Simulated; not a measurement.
# Timings for SrIr2B2: PBE and r²SCAN

The system is a crystal of composition SrIr2B2. A run at the r²SCAN level (5 atoms, 8×8×6 k mesh) took 40 s, on 1 thread of an Arm Neoverse V1.

Cell: 5 atoms, space group C2/m, edges of 4.217, 4.217 and 5.524 Å, angles of 99.9°, 99.9° and 75.2°, 18.55 Å³ per atom. Single points with forces and stress, run with an electronic-structure code. Settings: an 8×8×6 k mesh; no spin polarisation. Each run used 1 thread of an Arm Neoverse V1.

| Method | Basis | Gap (eV) | Pressure (GPa) | Largest force (eV/Å) | Wall time | Notes |
| --- | --- | --- | --- | --- | --- | --- |
| PBE | PAW, 420 eV | none | 0.0 | 0.002 | 2.0 min | also bands on a path, DOS, Bader charges, populations and fields on a grid |
| r²SCAN | PAW, 500 eV | none | −2.2 | 0.131 | 40 s |  |

No ratio is drawn from the two times, since the runs differ in settings.

The r²SCAN run was launched with `dft run input.yaml --threads 1 --pin off --max-ram 2560MiB --backend cpu --events-out ev --progress --plain --runs-dir out`.

Each time is the wall time of a single run on a host shared with other jobs, which makes it rough. The times of the program are those of a development build of December 2026. The results hold for the settings shown, and need not be converged.
